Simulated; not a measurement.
CH3AlMg at 2 levels of theory: results, times and hardware

CH3AlMg (SMILES [CH]1[MgH][AlH]1) has 6 atoms, and is taken here as neutral and with spin multiplicity 3, which need not be its ground state. A run at the r²SCAN-D4/def2-SVP level (65 basis functions) took 2.1 s, on 2 threads of an Arm Neoverse V1. Every run below took under ten seconds.

Neighbour distances include: Mg–Al 2.71 Å, Al–C 1.92 Å, Mg–C 2.19 Å, Al–H 1.64 Å. Single points, run with an electronic-structure code. Settings: unrestricted. Hardware for each run: 2 threads of an Arm Neoverse V1.

Method     Basis                    Energy (hartree)  Wall time  Notes
r²SCAN-D4  def2-SVP (65 functions)  −482.00913        2.1 s      no search from other starts
HF         STO-3G (26 functions)    −475.03967        0.14 s

No ratio is drawn from the two times, since the runs differ in settings.

The r²SCAN-D4/def2-SVP run was launched with:
    dft run input.yaml --threads 2 --pin off --max-ram 4350MiB --events-out events.jsonl --progress --plain --runs-dir runs

Each time is the wall time of a single run on a host shared with other jobs, which makes it rough. The program was a development build of December 2026, and later builds may differ in speed. Unless noted, its times include a search for a lower state from other starts. Results belong to these settings; their convergence is not shown here.
